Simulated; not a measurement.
# PbO: results and run times by method

The system is a crystal of composition PbO. A run at the r²SCAN level (6 atoms, 12×12×12 k mesh) finished in 5.6 min, on 1 thread of an Arm Neoverse V2. Every run below took under ten minutes.

Cell: 6 atoms, space group R-3m, edges of 9.822 Å, angles of 21.4°, 18.37 Å³ per atom. Single points with forces, stress, bands on a path, DOS, Bader charges and populations, computed with an electronic-structure code. Settings: a 12×12×12 k mesh; no spin polarisation. Hardware for each run: 1 thread of an Arm Neoverse V2.

| Method | Basis | Gap (eV) | Pressure (GPa) | Wall time | Notes |
| --- | --- | --- | --- | --- | --- |
| PBE | PAW, 420 eV | none | 0.0 | 3.1 min |  |
| r²SCAN | PAW, 500 eV | none | −2.7 | 5.6 min | also fields on a grid |

No ratio is drawn from the two times, since the runs differ in settings.

The r²SCAN run was launched with `dft run input.yaml --threads 1 --pin off --max-ram 2560MiB --backend cpu --events-out ev --progress --plain --runs-dir out`.

Times are wall-clock times, each measured once on a shared host, where other jobs can slow it. The program was a development build of December 2026, and later builds may differ in speed. Results belong to these settings; their convergence is not shown here.
